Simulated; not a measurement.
How long does HSE06 take for Mg15SiO16?

The system is a supercell of composition Mg15SiO16 with a charge of +2 per cell. A run at the HSE06 level (32 atoms, 1×1×1 shifted k mesh) needed 17 s, on 8 threads of an Arm Neoverse V2, building on an earlier run.

Cell: 32 atoms, edges of 7.369 Å, angles of 109.5°, 9.63 Å³ per atom. Single points with forces, computed with an electronic-structure code. Settings: a 1×1×1 shifted k mesh; no spin polarisation. Each one ran with 8 threads of an Arm Neoverse V2.

Method  Basis                         Gap (eV)  Largest force (eV/Å)  Wall time  Notes
PBE     PAW (an earlier set), 550 eV  6.42      0.006                 3.3 s
r²SCAN  PAW (an earlier set), 500 eV  7.26      0.152                 4.5 s
HSE06   PAW (an earlier set), 420 eV  8.26      0.257                 17 s       started from an earlier run; also populations and analysis of states

No ratio to PBE is drawn for r²SCAN or HSE06, since the runs differ in settings.

The HSE06 run was launched with:
    dft run input.yaml --threads 8 --pin off --max-ram 19783MiB --backend cpu --events-out ev --progress --plain --runs-dir out

Each time is the wall time of a single run on a shared host, where other jobs can slow it. The times of the program are those of a development build of December 2026. Gaps lie between the cell's highest filled and lowest empty level on the k mesh. The 1×1×1 mesh is coarse, and a denser one would cost more. Results belong to these settings; their convergence is not shown here.
